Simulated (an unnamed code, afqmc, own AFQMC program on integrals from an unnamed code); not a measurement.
# What PBE and CCSDT(Q) cost for CH2B

CH2B has 4 atoms, and is taken here as neutral and with spin multiplicity 6, which need not be its ground state. A run at the CCSDT(Q)/cc-pVTZ level (88 basis functions) finished in 5.5 s in the unnamed code, on one NVIDIA H100 GPU and 2 threads of an AMD EPYC 7R13 (Zen 3).

Neighbour distances: B–C 1.53 Å, C–H 1.09 Å, B–H 1.20 Å. Single points, run with the unnamed code. Settings: unrestricted.

| Method | Basis | Energy (hartree) | Correlation energy (hartree) | Dipole (D) | Wall time | Hardware | Notes |
| --- | --- | --- | --- | --- | --- | --- | --- |
| PBE | cc-pVTZ (88 functions) | −63.58649 | – | – | 1.0 s | 1 × NVIDIA H100 + 2 threads, AMD EPYC 7R13 (Zen 3) |  |
| r²SCAN | cc-pVTZ (88 functions) | −63.65711 | – | 2.10 | 1.6 s | 1 × NVIDIA H100 + 2 threads, AMD EPYC 7R13 (Zen 3) | also forces |
| HF | cc-pVTZ (88 functions) | −63.33039 | – | – | 0.33 s | 1 thread, AMD EPYC 7R13 (Zen 3) |  |
| B3LYP | cc-pVTZ (88 functions) | −63.68322 | – | – | 1.1 s | 1 × NVIDIA H100 + 2 threads, AMD EPYC 7R13 (Zen 3) |  |
| r²SCANh | cc-pVTZ (88 functions) | −63.65538 | – | – | 1.2 s | 1 × NVIDIA H100 + 2 threads, AMD EPYC 7R13 (Zen 3) |  |
| ωB97M-V | cc-pVTZ (88 functions) | −63.63410 | – | 2.21 | 2.1 s | 1 × NVIDIA H100 + 2 threads, AMD EPYC 7R13 (Zen 3) | also forces |
| B2PLYP | cc-pVTZ (88 functions) | −63.60924 | – | – | 1.3 s | 1 × NVIDIA H100 + 2 threads, AMD EPYC 7R13 (Zen 3) | 2 frozen orbitals |
| RPA@PBE | cc-pVTZ (88 functions) | −63.66503 | −0.35943 | – | 1.6 s | 1 × NVIDIA H100 + 2 threads, AMD EPYC 7R13 (Zen 3) | 2 frozen orbitals |
| CCSD(T) | cc-pVTZ (88 functions) | −63.52224 | −0.19185 | – | 6.0 s | 1 × NVIDIA H100 + 2 threads, AMD EPYC 7R13 (Zen 3) | 2 frozen orbitals; also forces |
| CCSD(T) | def2-QZVPP (174 functions) | −63.53686 | −0.20104 | – | 14 s | 4 threads, Arm Neoverse V2 | 2 frozen orbitals |
| CCSDT(Q) | cc-pVTZ (88 functions) | −63.52390 | −0.19351 | – | 5.5 s | 1 × NVIDIA H100 + 2 threads, AMD EPYC 7R13 (Zen 3) | 2 frozen orbitals |

No ratio to PBE/cc-pVTZ is drawn for the higher levels, because of different hardware or settings or searches for a lower state. CCSDT(Q)/cc-pVTZ lies 1.66 millihartree below CCSD(T)/cc-pVTZ. The T1 diagnostic reaches 0.058, so coupled cluster is less dependable here than usual.

The geometry is the same as above. Single point, run with afqmc (an in-house AFQMC program). Settings: cc-pVDZ (38 functions); unrestricted; 9 correlated electrons; integrals made beforehand. AFQMC/HF (phaseless, with the HF trial state; statistical error 1.66 millihartree) result: energy −63.47401 hartree.

The CCSDT(Q)/cc-pVTZ run was launched with `dft run in.yaml --threads 2 --pin off --events-out ev --progress --plain --max-ram 15360MiB --backend cuda --devices 0, --max-vram 18GiB`.

Each time is the wall time of a single run on a shared host, where other jobs can slow it. Other jobs may have used the GPU too. The unnamed code was a development build of December 2026, and later builds may differ in speed. Unless noted, its times include a search for a lower state from other starts. Results belong to these settings; their convergence is not shown here.
